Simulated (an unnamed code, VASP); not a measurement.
# How long does HSE06 take for Be6Zn3Te6Se3?

The system is an interface cell of composition Be6Zn3Te6Se3. A run at the HSE06 level (18 atoms, 4×4×1 k mesh) finished in 8.9 s in the unnamed code, on one NVIDIA GB200 GPU and 8 threads of an Arm Neoverse V2.

Cell: 18 atoms, edges of 3.983, 3.983 and 29.178 Å, angles of 90°, 90° and 120°. Single point with forces, populations and analysis of states, computed with the unnamed code. Settings: plane waves to 420 eV with PAW; a 4×4×1 k mesh; no spin polarisation. HSE06 took 8.9 s on one NVIDIA GB200 GPU and 8 threads of an Arm Neoverse V2. Result: gap 2.05 eV, largest force 0.170 eV/Å.

The cell is the same as above. Single point with forces and stress, run with VASP 6.6.1. Settings: plane waves to 520 eV with PAW (Be, Se, Te, Zn); a 6×6×1 k mesh; no spin polarisation; PBEsol with 1 MPI rank on an AMD EPYC (Zen 3). Result: gap 1.06 eV, largest force 0.015 eV/Å.

The HSE06 run was launched with `dft run in.yaml --threads 8 --pin off --max-ram 118750MiB --runs-dir r --events-out ev --progress --plain --backend cuda --devices 0, --max-vram 170GiB`.

Times are wall-clock times, each measured once on a shared host, where other jobs can slow it. Other jobs may have used the GPU too. The unnamed code was a development build of December 2026, and later builds may differ in speed. Gaps lie between the cell's highest filled and lowest empty level on the k mesh. The results hold for the settings shown, and need not be converged.
